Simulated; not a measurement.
# Timings for GeSiH2O: MP2 and CCSD(T)

GeSiH2O (SMILES O[Si-]=[GeH]) has 5 atoms, and is taken here with a charge of −1 and with spin multiplicity 2. A run at the CCSD(T)/def2-SVPD level (101 basis functions) finished in 39 s, on 2 threads of an Arm Neoverse V2. Every run below took under a minute.

Neighbour distances: Ge–Si 2.42 Å, Si–O 1.74 Å, Ge–H 1.63 Å, O–H 0.97 Å. Single points, run with an electronic-structure code. Settings: unrestricted. Each run used 2 threads of an Arm Neoverse V2.
- MP2 (def2-TZVPPD, 176 functions; 15 frozen orbitals): 21 s; energy −2440.96204 hartree, correlation energy −0.59039 hartree
- CCSD(T) (def2-SVPD, 101 functions; 15 frozen orbitals): 39 s; energy −2440.47103 hartree, correlation energy −0.55540 hartree

No cost ratio is given, since the runs differ in settings. ⟨S²⟩ of the unrestricted determinant reaches 0.95, against 0.75 for a pure spin state.

The CCSD(T)/def2-SVPD run was launched with `dft run input.yaml --threads 2 --pin off --max-ram 4350MiB --events-out events.jsonl --progress --plain --runs-dir runs`.

Each time is the wall time of a single run on a shared host, where other jobs can slow it. The program was a development build of December 2026, and later builds may differ in speed. Unless noted, its times include a search for a lower state from other starts. Results belong to these settings; their convergence is not shown here.
